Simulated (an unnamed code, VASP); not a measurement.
# Timings for In4P3N: PBE, HSE06 and more

The system is a crystal of composition In4P3N. A run at the HSE06 level (8 atoms, 4×4×4 k mesh) finished in 2.2 min in the unnamed code, on 4 threads of an Arm Neoverse V1.

Cell: 8 atoms, space group P-43m, edges of 5.678 Å, angles of 90°, 22.89 Å³ per atom. Single points with forces, stress and bands on a path, computed with the unnamed code. Settings: a 4×4×4 k mesh; no spin polarisation. Each one ran with 4 threads of an Arm Neoverse V1.
- PBE (plane waves to 420 eV with PAW): 9.3 s; no gap, pressure 2.0 GPa, largest force 0.021 eV/Å
- r²SCAN (plane waves to 500 eV with PAW; also fields on a grid): 8.2 s; no gap, pressure 0.0 GPa, largest force 0.000 eV/Å
- HSE06 (plane waves to 420 eV with PAW; also fields on a grid): 2.2 min; gap 0.32 eV, pressure −0.5 GPa, largest force 0.003 eV/Å

No ratio to PBE is drawn for r²SCAN or HSE06, since the runs differ in settings. HSE06 gives a gap of 0.32 eV where PBE gives none.

Starting cell: 8 atoms, space group P-43m, edges of 5.731 Å, angles of 90°, 23.52 Å³ per atom. Relaxation of cell and atoms, computed with VASP 6.6.1. Settings: plane waves to 660 eV with PAW (In_d, N, P); a 4×4×4 k mesh; no spin polarisation. r²SCAN result: relaxed volume 22.88 Å³/atom, no gap.

r²SCAN includes a first relaxation with PBE.

The HSE06 run was launched with `dft run input.yaml --threads 4 --pin off --max-ram 6451MiB --backend cpu --events-out ev --progress --plain --runs-dir out`.

Each time is the wall time of a single run on a host shared with other jobs, which makes it rough. The unnamed code was a development build of December 2026, and later builds may differ in speed. Gaps are read on the k mesh, which can miss the band edges. Results belong to these settings; their convergence is not shown here.
